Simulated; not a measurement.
# What HF and r²SCAN cost for CH7GeSi

CH7GeSi (SMILES C[SiH3].[GeH]) has 10 atoms, and is taken here as neutral and with spin multiplicity 2. A run at the r²SCAN-D4/def2-SVP level (99 basis functions) took 5.7 s, on 2 threads of an Arm Neoverse V1. Every run below took under ten seconds.

Neighbour distances: Si–C 1.89 Å, Ge–H 1.65 Å, Si–H 1.46 to 1.47 Å, C–H 1.09 Å. No bond of normal length joins CH6Si and GeH, which come within 2.70 Å. Single points, run with an electronic-structure code. Settings: unrestricted. Each one ran with 2 threads of an Arm Neoverse V1.

| Method | Basis | Energy (hartree) | Wall time | Notes |
| --- | --- | --- | --- | --- |
| r²SCAN-D4 | def2-SVP (99 functions) | −2408.28149 | 5.7 s | no search from other starts |
| HF | STO-3G (39 functions) | −2378.72277 | 0.70 s |  |

No ratio is drawn from the two times, since the runs differ in settings.

The r²SCAN-D4/def2-SVP run was launched with `dft run input.yaml --threads 2 --pin off --max-ram 4350MiB --events-out events.jsonl --progress --plain --runs-dir runs`.

Times are wall-clock times, each measured once on a host shared with other jobs, which makes it rough. The times of the program are those of a development build of December 2026. Unless noted, its times include a search for a lower state from other starts. The results hold for the settings shown, and need not be converged.
